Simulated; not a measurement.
Timings for InGeAsH6: HF and r²SCAN

InGeAsH6 (SMILES [AsH2][GeH+][InH3-]) has 9 atoms, and is taken here as neutral and with spin multiplicity 1. A run at the r²SCAN-D4/def2-SVP level (120 basis functions) took 1.4 s, on 2 threads of an Intel Xeon 6975P-C (Granite Rapids). Every run below took under ten seconds.

Neighbour distances include: In–Ge 2.75 Å, Ge–As 2.45 Å, In–H 1.70 to 1.75 Å, As–H 1.50 to 1.51 Å. Single points, run with an electronic-structure code. Each run used 2 threads of an Intel Xeon 6975P-C (Granite Rapids).

Method     Basis                     Energy (hartree)  HOMO–LUMO gap (eV)  Wall time  Notes
r²SCAN-D4  def2-SVP (120 functions)  −4506.06576       2.40                1.4 s      no search from other starts; core potential
HF         STO-3G (69 functions)     −9947.34427       –                   0.64 s

No ratio is drawn from the two times, since the runs differ in settings.

The r²SCAN-D4/def2-SVP run was launched with:
    dft run input.yaml --threads 2 --pin off --max-ram 4350MiB --events-out events.jsonl --progress --plain --runs-dir runs

Each time is the wall time of a single run on a shared host, where other jobs can slow it. The program was a development build of December 2026, and later builds may differ in speed. Unless noted, its times include a search for a lower state from other starts. Results belong to these settings; their convergence is not shown here.
